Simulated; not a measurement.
# Al2H3OCl3 at 2 levels of theory: results, times and hardware

Al2H3OCl3 has 9 atoms, and is taken here as neutral and with spin multiplicity 1. A geometry optimisation at the B3LYP-D4/cc-pVDZ level (119 basis functions) took 44 s, on 4 threads of an AMD EPYC 9R45 (Zen 5). Every run below took under a minute.

Neighbour distances at the start: Al–Cl 2.11 Å, Al–O 1.74 to 1.75 Å, Cl–H 1.34 Å, Al–H 1.58 Å. No bond of normal length joins Al2H2OCl2 and HCl, which come within 2.21 Å. Geometry optimisation, computed with an electronic-structure code. Settings: cc-pVDZ (119 functions). B3LYP-D4 took 44 s on 4 threads of an AMD EPYC 9R45 (Zen 5). Result: energy −1942.91000 hartree, dipole 3.01 D.

Neighbour distances at the start: Al–Cl 2.09 Å, Al–O 1.70 to 1.73 Å, Cl–H 1.33 Å, Al–H 1.58 Å. No bond of normal length joins Al2H2OCl2 and HCl, which come within 2.21 Å. Geometry optimisation, run with an electronic-structure code. Settings: def2-SVP (119 functions). HF took 26 s on 2 threads of an Arm Neoverse V1. Result: energy −1938.57679 hartree, dipole 3.78 D.

The B3LYP-D4/cc-pVDZ run was launched with `dft run input.yaml --threads 4 --pin off --max-ram 5120MiB --backend cpu --events-out ev --progress --plain --runs-dir out`.

Times are wall-clock times, each measured once on a host shared with other jobs, which makes it rough. The times of the program are those of a development build of December 2026. Unless noted, its times include a search for a lower state from other starts. Results belong to these settings; their convergence is not shown here.
